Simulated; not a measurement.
# Timings for C4H6Zn: r²SCAN, CCSD(T) and more

C4H6Zn (SMILES C=C[C](=C)[ZnH]) has 11 atoms, and is taken here as neutral and with spin multiplicity 1. A run at the CCSD(T)/def2-SVP level (117 basis functions) finished in 70 s, on 2 threads of an AMD EPYC (Zen 3). Every run below took under five minutes.

Neighbour distances: Zn–C 1.96 Å, C–C 1.34 to 1.47 Å, Zn–H 1.55 Å, C–H 1.09 to 1.10 Å. Single points, computed with an electronic-structure code. Hardware for each run: 2 threads of an AMD EPYC (Zen 3).

| Method | Basis | Energy (hartree) | Correlation energy (hartree) | Wall time | Notes |
| --- | --- | --- | --- | --- | --- |
| MP2 | def2-TZVPP (272 functions) | −1934.24532 | −1.49222 | 30 s | 9 frozen orbitals |
| CCSD(T) | def2-SVP (117 functions) | −1933.30069 | −0.96257 | 70 s | 9 frozen orbitals |

No ratio is drawn from the two times, since the runs differ in settings.

Another geometry was used too. Neighbour distances: Zn–C 2.00 Å, C–C 1.33 to 1.46 Å, Zn–H 1.54 Å, C–H 1.08 to 1.09 Å. Single point, run with an electronic-structure code. Settings: def2-SVP (117 functions); no search from other starts. r²SCAN-D4 took 7.5 s on 2 threads of an AMD EPYC (Zen 3). Result: energy −1934.87594 hartree.

The CCSD(T)/def2-SVP run was launched with `dft run input.yaml --threads 2 --pin off --max-ram 4350MiB --events-out events.jsonl --progress --plain --runs-dir runs`.

Times are wall-clock times, each measured once on a shared host, where other jobs can slow it. The times of the program are those of a development build of December 2026. Unless noted, its times include a search for a lower state from other starts. Results belong to these settings; their convergence is not shown here.
